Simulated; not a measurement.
The cost of calculations on Ta4As5

The system is a crystal of composition Ta4As5. A relaxation of cell and atoms at the r²SCAN level (9 atoms, 8×8×8 k mesh) finished in 4.9 min, on 2 threads of an Intel Xeon Platinum 8488C (Sapphire Rapids).

Starting cell: 9 atoms, space group I4/m, edges of 6.296 Å, angles of 99.3°, 99.3° and 132.6°, 18.68 Å³ per atom. Relaxation of cell and atoms, computed with an electronic-structure code. Further output: fields on a grid. Settings: plane waves to 500 eV with PAW; an 8×8×8 k mesh; no spin polarisation. r²SCAN took 4.9 min on 2 threads of an Intel Xeon Platinum 8488C (Sapphire Rapids). Result: relaxed volume 18.67 Å³/atom, no gap.

Starting cell: 9 atoms, space group I4/m, edges of 6.226 Å, angles of 99.3°, 99.3° and 132.5°, 18.10 Å³ per atom. Relaxation of cell and atoms, computed with an electronic-structure code. Settings: plane waves to 420 eV with PAW; an 8×8×8 k mesh; no spin polarisation. PBEsol took 35 s on 2 threads of an AMD EPYC 9R45 (Zen 5). Result: relaxed volume 18.10 Å³/atom, no gap.

The r²SCAN run was launched with:
    dft run input.yaml --threads 2 --pin off --max-ram 5120MiB --backend cpu --events-out ev --progress --plain --runs-dir out

Times are wall-clock times, each measured once on a shared host, where other jobs can slow it. The times of the program are those of a development build of December 2026. The results hold for the settings shown, and need not be converged.
